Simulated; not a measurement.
# The cost of calculations on CH2AlB

CH2AlB (SMILES B=[CH][Al]) has 5 atoms, and is taken here as neutral and with spin multiplicity 3, which need not be its ground state. A run at the PBE0/def2-TZVPD level (135 basis functions) finished in 7.2 s, on 1 thread of an Intel Xeon Platinum 8259CL (Cascade Lake). Every run below took under ten seconds.

Neighbour distances: Al–C 2.01 Å, B–C 1.35 Å, C–H 1.08 Å, B–H 1.17 Å. Single point, run with an electronic-structure code. Settings: def2-TZVPD (135 functions); unrestricted. PBE0 took 7.2 s on 1 thread of an Intel Xeon Platinum 8259CL (Cascade Lake). Result: energy −306.26348 hartree.

Another geometry was used too. Neighbour distances: Al–C 1.99 Å, B–C 1.38 Å, C–H 1.09 Å, B–H 1.15 Å. Single point, computed with an electronic-structure code. Settings: def2-SVP (56 functions); unrestricted; no search from other starts. r²SCAN-D4 took 2.4 s on 1 thread of an Intel Xeon Platinum 8259CL (Cascade Lake). Result: energy −306.23205 hartree.

The PBE0/def2-TZVPD run was launched with `dft run input.yaml --threads 1 --pin off --max-ram 2610MiB --events-out events.jsonl --progress --plain --runs-dir runs`.

Each time is the wall time of a single run on a host shared with other jobs, which makes it rough. The program was a development build of December 2026, and later builds may differ in speed. Unless noted, its times include a search for a lower state from other starts. Results belong to these settings; their convergence is not shown here.
